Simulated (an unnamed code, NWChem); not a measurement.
# The cost of calculations on AlCl3F

AlCl3F has 5 atoms, and is taken here with a charge of −1 and with spin multiplicity 1. A run at the CCSD(T)/def2-TZVPPD level (241 basis functions) needed 33 s in the unnamed code, on 4 threads of an Intel Xeon 6975P-C (Granite Rapids).

Neighbour distances: Al–Cl 2.16 Å, Al–F 1.67 Å. Single points, run with the unnamed code. Each one ran with 4 threads of an Intel Xeon 6975P-C (Granite Rapids).

| Method | Basis | Energy (hartree) | Correlation energy (hartree) | HOMO–LUMO gap (eV) | Wall time | Notes |
| --- | --- | --- | --- | --- | --- | --- |
| PBE-D4 | def2-TZVPPD (241 functions) | −1722.58343 | – | – | 1.4 s |  |
| revPBE-D4 | def2-TZVPPD (241 functions) | −1723.03837 | – | – | 1.4 s |  |
| B97M-V | def2-TZVPPD (241 functions) | −1722.92728 | – | – | 3.9 s |  |
| r²SCAN-D4 | def2-TZVPPD (241 functions) | −1723.22612 | – | – | 2.7 s |  |
| HF | STO-3G (41 functions) | −1701.10626 | – | – | 0.15 s |  |
| B3LYP-D4 | def2-TZVPPD (241 functions) | −1723.45387 | – | – | 2.4 s |  |
| HSE06-D4 | def2-TZVPPD (241 functions) | −1722.68530 | – | – | 2.3 s |  |
| PBE0-D4 | def2-TZVPPD (241 functions) | −1722.71871 | – | 7.52 | 2.2 s |  |
| B2PLYP | def2-TZVPPD (241 functions) | −1722.82818 | – | – | 3.8 s | 21 frozen orbitals |
| MP2 | def2-QZVPPD (379 functions) | −1721.39373 | −0.99674 | – | 9.0 s | 21 frozen orbitals |
| CCSD(T) | def2-TZVPPD (241 functions) | −1721.33978 | −0.99172 | – | 33 s | 21 frozen orbitals |

On like hardware and at like settings, PBE0-D4/def2-TZVPPD took about 1.6 times as long as PBE-D4/def2-TZVPPD, B2PLYP/def2-TZVPPD about 2.8 times and CCSD(T)/def2-TZVPPD about 24 times. No ratio to PBE-D4/def2-TZVPPD is drawn for MP2/def2-QZVPPD, since the runs differ in settings.

Another geometry was used too. Neighbour distances: Al–Cl 2.11 Å, Al–F 1.69 Å. Single points, run with NWChem 7.3.0. Settings: def2-SVP (86 functions). Each one ran with 1 thread of an Intel Xeon Platinum 8488C (Sapphire Rapids).

| Method | Energy (hartree) | Correlation energy (hartree) | HOMO–LUMO gap (eV) | Notes |
| --- | --- | --- | --- | --- |
| BP86 | −1722.80788 | – | – | also forces |
| HF | −1719.65300 | – | 16.00 | also forces |
| PBE0 | −1722.01199 | – | 9.81 | also forces |
| CCSD | −1720.33264 | −0.67964 | – | 21 frozen orbitals |

The CCSD(T)/def2-TZVPPD run was launched with `dft run in.yaml --threads 4 --pin off --events-out ev --progress --plain --max-ram 9574MiB`.

Times are wall-clock times, each measured once on a shared host, where other jobs can slow it. The times of the unnamed code are those of a development build of December 2026. Unless noted, its times include a search for a lower state from other starts. Results belong to these settings; their convergence is not shown here.
